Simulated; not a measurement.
CH3F3Ge at 4 levels of theory: results, times and hardware

CH3F3Ge (SMILES F[CH2][GeH]([F])[F]) has 8 atoms, and is taken here as neutral and with spin multiplicity 1. A run at the CCSD(T)/def2-SVP level (103 basis functions) finished in 6.6 s, on 2 threads of an Intel Xeon 6975P-C (Granite Rapids). Every run below took under ten seconds.

Neighbour distances include: Ge–F 1.75 Å, Ge–C 1.98 Å, C–F 1.38 Å, Ge–H 1.54 Å. Single points, run with an electronic-structure code. Each run used 2 threads of an Intel Xeon 6975P-C (Granite Rapids).

Method   Basis                       Energy (hartree)  Correlation energy (hartree)  HOMO–LUMO gap (eV)  Dipole (D)  Wall time  Notes
PBE0     def2-TZVPD (238 functions)  −2416.06651       –                             8.83                1.88        4.8 s      also forces
MP2      def2-TZVPP (214 functions)  −2414.68545       −1.17034                      –                   –           3.0 s      13 frozen orbitals
CCSD(T)  def2-SVP (103 functions)    −2413.77443       −0.95615                      –                   –           6.6 s      13 frozen orbitals

No ratio to PBE0/def2-TZVPD is drawn for MP2/def2-TZVPP or CCSD(T)/def2-SVP, since the runs differ in settings.

Another geometry was used too. Neighbour distances include: Ge–F 1.74 Å, Ge–C 2.01 Å, C–F 1.37 Å, Ge–H 1.50 Å. Single point, computed with an electronic-structure code. Settings: def2-SVP (103 functions); no search from other starts. r²SCAN-D4 took 0.87 s on 2 threads of an Intel Xeon 6975P-C (Granite Rapids). Result: energy −2415.81460 hartree, HOMO–LUMO gap 7.14 eV.

The CCSD(T)/def2-SVP run was launched with:
    dft run input.yaml --threads 2 --pin off --max-ram 4350MiB --events-out events.jsonl --progress --plain --runs-dir runs

Each time is the wall time of a single run on a host shared with other jobs, which makes it rough. The program was a development build of December 2026, and later builds may differ in speed. Unless noted, its times include a search for a lower state from other starts. Results belong to these settings; their convergence is not shown here.
